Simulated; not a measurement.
C3H3AgO: results and run times by method

C3H3AgO has 8 atoms, and is taken here as neutral and with spin multiplicity 3, which need not be its ground state. A run at the RPA@PBE/def2-TZVP level (182 basis functions) took 4.5 s, on 4 threads of an Arm Neoverse V2, building on an earlier run. Every run below took under ten seconds.

Neighbour distances: Ag–C 1.98 to 2.39 Å, C–O 1.15 Å, C–C 1.40 Å, C–H 1.09 to 1.10 Å. Single points, computed with an electronic-structure code. Settings: unrestricted; no search from other starts. Each one ran with 4 threads of an Arm Neoverse V2.

Method     Basis                      Energy (hartree)  Correlation energy (hartree)  Wall time  Notes
PBE-D4     def2-TZVP (182 functions)  −338.08473        –                             2.3 s      core potential; started from an earlier run
revPBE-D4  def2-TZVP (182 functions)  −338.31889        –                             2.2 s      core potential; started from an earlier run
r²SCAN-D4  def2-TZVP (182 functions)  −338.24281        –                             5.0 s      core potential; started from an earlier run
HF         STO-3G (50 functions)      −5334.24510       –                             0.40 s
B3LYP-D4   def2-TZVP (182 functions)  −338.34878        –                             2.8 s      core potential; started from an earlier run
HSE06-D4   def2-TZVP (182 functions)  −338.04544        –                             3.2 s      core potential; started from an earlier run
PBE0-D4    def2-TZVP (182 functions)  −338.05608        –                             3.0 s      core potential; started from an earlier run
PBE-QIDH   def2-TZVP (182 functions)  −337.88539        –                             5.5 s      4 frozen orbitals; core potential; started from an earlier run
RPA@PBE    def2-TZVP (182 functions)  −337.93128        −1.75029                      4.5 s      4 frozen orbitals; core potential; started from an earlier run

No ratio to PBE-D4/def2-TZVP is drawn for the higher levels, because of a start from an earlier run. ⟨S²⟩ of the unrestricted determinant reaches 2.19, against 2.00 for a pure spin state.

The RPA@PBE/def2-TZVP run was launched with:
    dft run in.yaml --threads 4 --pin off --events-out ev --progress --plain --max-ram 3916MiB

Each time is the wall time of a single run on a shared host, where other jobs can slow it. The times of the program are those of a development build of December 2026. The results hold for the settings shown, and need not be converged.
